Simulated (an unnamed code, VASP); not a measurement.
# Si32C31As: results and run times by method

The system is a supercell of composition Si32C31As with a charge of +2 per cell. A run at the HSE06 level (64 atoms, 1×1×1 shifted k mesh) took 4.4 min in the unnamed code, on 7 threads of an Arm Neoverse V2.

Cell: 64 atoms, edges of 8.714 Å, angles of 90°, 10.34 Å³ per atom. Single point with forces, populations and analysis of states, run with the unnamed code. Settings: plane waves to 420 eV with PAW; a 1×1×1 shifted k mesh; spin-polarised; symmetry off. HSE06 took 4.4 min on 7 threads of an Arm Neoverse V2. Result: largest force 0.267 eV/Å.

At one k point in this cell, the results of HSE06 may be off.

The cell is the same as above. Single point with forces, stress, populations and fields on a grid, run with VASP 6.6.1. Settings: plane waves to 520 eV with PAW (As, C, Si); a 1×1×1 shifted k mesh; spin-polarised; symmetry off; PBEsol. Result: no gap, largest force 0.246 eV/Å.

The HSE06 run was launched with `dft run in.yaml --threads 7 --pin off --max-ram 13300MiB --runs-dir r --events-out ev --progress --plain`.

Each time is the wall time of a single run on a shared host, where other jobs can slow it. The unnamed code was a development build of December 2026, and later builds may differ in speed. With spin, its times can include a search for a lower state. The 1×1×1 mesh is coarse, and a denser one would cost more. The results hold for the settings shown, and need not be converged.
